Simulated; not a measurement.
# Timings for V27H: PBE and r²SCAN

The system is a supercell of composition V27H. A relaxation of the atoms at the r²SCAN level (28 atoms, 6×6×6 k mesh) finished in 21 min, on 4 threads of an Arm Neoverse V1.

Starting cell: 28 atoms, edges of 7.748 Å, angles of 109.5°, 12.79 Å³ per atom. Relaxation of the atoms, run with an electronic-structure code. Settings: plane waves to 500 eV with PAW; a 6×6×6 k mesh; no spin polarisation. r²SCAN took 21 min on 4 threads of an Arm Neoverse V1. Result: no gap.

Another structure of this composition, at the start: 28 atoms, edges of 7.786 Å, angles of 109.5°, 12.98 Å³ per atom. Relaxation of the atoms, run with an electronic-structure code. Settings: plane waves to 420 eV with PAW; a 6×6×6 k mesh; no spin polarisation. PBE took 3.6 min on 4 threads of an Intel Xeon Platinum 8259CL (Cascade Lake). Result: no gap.

The r²SCAN run was launched with `dft run input.yaml --threads 4 --pin off --max-ram 12288MiB --backend cpu --events-out ev --progress --plain --runs-dir out`.

Each time is the wall time of a single run on a shared host, where other jobs can slow it. The times of the program are those of a development build of December 2026. The results hold for the settings shown, and need not be converged.
